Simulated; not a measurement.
How long does CCSD(T) take for Si4H8O?

Si4H8O has 13 atoms, and is taken here as neutral and with spin multiplicity 1. A run at the CCSD(T)/def2-TZVPP level (311 basis functions) took 4.1 min, on 4 threads of an AMD EPYC 9B45 (Zen 5).

Neighbour distances: Si–Si 2.33 to 2.47 Å, Si–O 1.65 to 1.72 Å, Si–H 1.48 to 1.58 Å. Single points, computed with an electronic-structure code. Each one ran with 4 threads of an AMD EPYC 9B45 (Zen 5).

Method      Basis                       Energy (hartree)  Correlation energy (hartree)  HOMO–LUMO gap (eV)  Dipole (D)  Wall time  Notes
LDA         def2-TZVPP (311 functions)  −1232.84858       –                             2.68                –           0.90 s
BLYP-D4     def2-TZVPP (311 functions)  −1238.07250       –                             2.85                –           1.4 s
B97M-V      def2-TZVPP (311 functions)  −1237.76601       –                             3.18                –           7.0 s
r²SCAN-D4   def2-TZVPP (311 functions)  −1237.93579       –                             3.12                1.78        2.6 s      also forces
HSE06-D4    def2-TZVPP (311 functions)  −1237.48622       –                             3.88                –           2.7 s
PBE0-D4     def2-TZVPP (311 functions)  −1237.51718       –                             4.64                –           2.7 s
r²SCANh-D4  def2-TZVPP (311 functions)  −1237.92461       –                             3.81                –           3.3 s
PBE-QIDH    def2-TZVPP (311 functions)  −1237.14977       –                             –                   –           3.8 s      21 frozen orbitals
MP2         def2-QZVPP (577 functions)  −1236.14540       −0.77887                      –                   –           22 s       21 frozen orbitals
RPA@PBE     def2-TZVPP (311 functions)  −1236.57076       −1.32930                      –                   –           3.0 s      21 frozen orbitals
CCSD(T)     def2-TZVPP (311 functions)  −1236.15740       −0.83037                      –                   –           4.1 min    21 frozen orbitals

At the same numerical settings on the same kind of machine, PBE-QIDH/def2-TZVPP took about 2.7 times as long as BLYP-D4/def2-TZVPP, RPA@PBE/def2-TZVPP about 2.1 times and CCSD(T)/def2-TZVPP about 180 times. No ratio to BLYP-D4/def2-TZVPP is drawn for r²SCAN-D4/def2-TZVPP or MP2/def2-QZVPP, since the runs differ in settings.

The CCSD(T)/def2-TZVPP run was launched with:
    dft run in.yaml --threads 4 --pin off --events-out ev --progress --plain --max-ram 10444MiB

Each time is the wall time of a single run on a host shared with other jobs, which makes it rough. The times of the program are those of a development build of December 2026. Unless noted, its times include a search for a lower state from other starts. The results hold for the settings shown, and need not be converged.
